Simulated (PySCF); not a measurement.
The cost of calculations on C6H10OSi2

C6H10OSi2 (SMILES [SiH3]C=C[SiH2]c1ccco1) has 19 atoms, and is taken here as neutral and with spin multiplicity 1. An NMR calculation at the PBE0/pcSseg-1 level (217 basis functions) needed 73 s in PySCF, on 1 thread of an Arm Neoverse N1. Every run below took under five minutes.

Neighbour distances include: Si–C 1.87 Å, C–O 1.34 to 1.36 Å, C–C 1.35 to 1.43 Å, Si–H 1.49 to 1.50 Å. NMR calculations, computed with PySCF 2.14.0 (with in-house routines). Settings: pcSseg-1 (217 functions); density fitting. Each one ran with 1 thread of an Arm Neoverse N1.

Method    Mean C shielding (ppm)  Mean H shielding (ppm)  HOMO–LUMO gap (eV)  Wall time  Notes
PBE0      39.2                    25.32                   5.87                73 s       continuum solvent, dimethylsulfoxide
mPW1PW91  38.9                    25.52                   5.74                67 s

No ratio is drawn from the two times, since the runs differ in settings.

Each time is the wall time of a single run on a shared host, where other jobs can slow it. Results belong to these settings; their convergence is not shown here.
